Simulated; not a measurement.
What HF and r²SCAN cost for CH3NSi

CH3NSi (SMILES [CH+]1[N][SiH2]1) has 6 atoms, and is taken here with a charge of +1 and with spin multiplicity 2. A run at the r²SCAN-D4/def2-SVP level (61 basis functions) took 4.8 s, on 1 thread of an AMD EPYC (Zen 3).

Neighbour distances include: Si–N 1.80 Å, Si–C 2.12 Å, C–N 1.22 Å, Si–H 1.45 Å. Single points, computed with an electronic-structure code. Settings: unrestricted. Hardware for each run: 1 thread of an AMD EPYC (Zen 3).

Method     Basis                    Energy (hartree)  Wall time  Notes
r²SCAN-D4  def2-SVP (61 functions)  −383.51777        4.8 s      no search from other starts
HF         STO-3G (22 functions)    −378.17396        0.78 s

No ratio is drawn from the two times, since the runs differ in settings.

The r²SCAN-D4/def2-SVP run was launched with:
    dft run input.yaml --threads 1 --pin off --max-ram 2610MiB --events-out events.jsonl --progress --plain --runs-dir runs

Times are wall-clock times, each measured once on a shared host, where other jobs can slow it. The times of the program are those of a development build of December 2026. Unless noted, its times include a search for a lower state from other starts. The results hold for the settings shown, and need not be converged.
